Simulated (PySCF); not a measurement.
# Timings for TmNH3Cl3: r²SCAN and ωB97X

TmNH3Cl3 has 8 atoms, and is taken here with a charge of −1 and with spin multiplicity 1. A run at the ωB97X level (114 basis functions) took 11 s in PySCF, on 2 threads of an Arm Neoverse V2, building on an earlier run. Every run below took under a minute.

Neighbour distances: Tm–Cl 2.68 Å, Tm–N 2.60 Å, N–H 1.02 Å. Single points with forces, run with PySCF 2.14.0. Settings: Tm lcecp-0-SVP with ECP59, Cl def2-SVP, N def2-SVP, H def2-SVP (114 functions); density fitting; 13 f electrons in the core, outside the multiplicity; started from an earlier run. Each run used 2 threads of an Arm Neoverse V2.
- r²SCAN: 10 s; energy −1469.41633 hartree, HOMO–LUMO gap 5.15 eV
- ωB97X: 11 s; energy −1469.53081 hartree, HOMO–LUMO gap 10.15 eV

No ratio is drawn from the two times, because of a start from an earlier run.

The ωB97X run was launched with `OMP_NUM_THREADS=2 python run.py`.

Times are wall-clock times, each measured once on a host shared with other jobs, which makes it rough. The results hold for the settings shown, and need not be converged.
